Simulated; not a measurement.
# Timings for TaSi25C27: PBE, HSE06 and more

The system is a supercell of composition TaSi25C27 with a charge of −2 per cell. A run at the HSE06 level (53 atoms, 1×1×1 shifted k mesh) took 52 s, on 8 threads of an Intel Xeon 6975P-C (Granite Rapids).

Cell: 53 atoms, edges of 9.291 Å, angles of 60°, 10.70 Å³ per atom. Single points with forces, run with an electronic-structure code. Settings: spin-polarised; total moment held. Each run used 8 threads of an Intel Xeon 6975P-C (Granite Rapids).
- PBE (plane waves to 420 eV with PAW (an earlier set); 2×2×2 shifted mesh): 16 s; gap 0.14 eV, largest force 0.641 eV/Å, net moment 1.00 μB
- r²SCAN (plane waves to 500 eV with PAW (an earlier set); 1×1×1 shifted mesh): 14 s; gap 0.54 eV, largest force 0.254 eV/Å, net moment 1.00 μB
- HSE06 (plane waves to 420 eV with PAW (an earlier set); 1×1×1 shifted mesh): 52 s; largest force 0.398 eV/Å

No ratio to PBE is drawn for r²SCAN or HSE06, since the runs differ in settings. At one k point in this cell, the results of HSE06 may be off.

The HSE06 run was launched with `dft run input.yaml --threads 8 --pin off --max-ram 18841MiB --backend cpu --events-out ev --progress --plain --runs-dir out`.

Each time is the wall time of a single run on a host shared with other jobs, which makes it rough. The times of the program are those of a development build of December 2026. With spin, its times can include a search for a lower state. Gaps lie between the cell's highest filled and lowest empty level on the k mesh. The 1×1×1 mesh is coarse, and a denser one would cost more. The results hold for the settings shown, and need not be converged.
